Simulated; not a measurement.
# C6H7O2 at 3 levels of theory: results, times and hardware

C6H7O2 (SMILES COc1cc[o+]cc1) has 15 atoms, and is taken here with a charge of +1 and with spin multiplicity 1. A run at the CCSD(T)/def2-SVP level (147 basis functions) finished in 39 s, on 4 threads of an Arm Neoverse V1.

Neighbour distances: C–O 1.30 to 1.44 Å, C–C 1.36 to 1.42 Å, C–H 1.09 to 1.10 Å. Single points, computed with an electronic-structure code. Each run used 4 threads of an Arm Neoverse V1.
- MP2 (def2-TZVPP, 346 functions; 8 frozen orbitals): 9.6 s; energy −382.29200 hartree, correlation energy −1.39092 hartree
- CCSD(T) (def2-SVP, 147 functions; 8 frozen orbitals): 39 s; energy −381.68909 hartree, correlation energy −1.22678 hartree

No cost ratio is given, since the runs differ in settings.

Another geometry was used too. Neighbour distances: C–O 1.29 to 1.42 Å, C–C 1.36 to 1.42 Å, C–H 1.08 to 1.09 Å. Single point, computed with an electronic-structure code. Settings: def2-SVP (147 functions); no search from other starts. r²SCAN-D4 took 1.8 s on 4 threads of an Arm Neoverse V1. Result: energy −382.52310 hartree.

The CCSD(T)/def2-SVP run was launched with `dft run input.yaml --threads 4 --pin off --max-ram 7830MiB --events-out events.jsonl --progress --plain --runs-dir runs`.

Times are wall-clock times, each measured once on a shared host, where other jobs can slow it. The times of the program are those of a development build of December 2026. Unless noted, its times include a search for a lower state from other starts. The results hold for the settings shown, and need not be converged.
